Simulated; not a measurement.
# The cost of calculations on C2H3O2

C2H3O2 (SMILES C[O-].[C-]#[O+]) has 7 atoms, and is taken here with a charge of −1 and with spin multiplicity 1. A run at the MP2/def2-TZVPD level (181 basis functions) needed 16 s, on 1 thread of an Intel Xeon at 2.5 GHz (Skylake/Cascade Lake). Every run below took under a minute.

Neighbour distances: C–O 1.16 to 1.31 Å, C–H 1.13 to 1.14 Å. No bond of normal length joins CO and CH3O, which come within 2.07 Å. Single points, computed with an electronic-structure code. Each run used 1 thread of an Intel Xeon at 2.5 GHz (Skylake/Cascade Lake).

| Method | Basis | Energy (hartree) | Correlation energy (hartree) | Wall time | Notes |
| --- | --- | --- | --- | --- | --- |
| PBE | def2-TZVPD (181 functions) | −228.25789 | – | 23 s |  |
| SVWN5 | def2-TZVPD (181 functions) | −226.71418 | – | 16 s |  |
| B3LYP | def2-TZVPD (181 functions) | −228.51742 | – | 17 s |  |
| CAM-B3LYP | def2-TZVPD (181 functions) | −228.41752 | – | 14 s |  |
| PBE0-D4 | def2-TZVPD (181 functions) | −228.24667 | – | 15 s |  |
| B2PLYP | def2-TZVPD (181 functions) | −228.34501 | – | 41 s | 4 frozen orbitals |
| MP2 | def2-TZVPD (181 functions) | −228.03028 | −0.80223 | 16 s | 4 frozen orbitals |
| RPA@PBE | pcseg-1 (71 functions) | −228.00710 | −1.01571 | 26 s | 4 frozen orbitals |
| CCSD(T) | pcseg-1 (71 functions) | −227.74300 | −0.68083 | 14 s | 4 frozen orbitals |

No ratio to PBE/def2-TZVPD is drawn for the higher levels, because of different settings or searches for a lower state. A busy host probably lengthened several of these runs.

The MP2/def2-TZVPD run was launched with `dft run in.yaml --threads 1 --pin off --max-ram 2610MiB --events-out events.jsonl --progress --plain --runs-dir runs`.

Times are wall-clock times, each measured once on a shared host, where other jobs can slow it. The times of the program are those of a development build of December 2026. Unless noted, its times include a search for a lower state from other starts. Results belong to these settings; their convergence is not shown here.
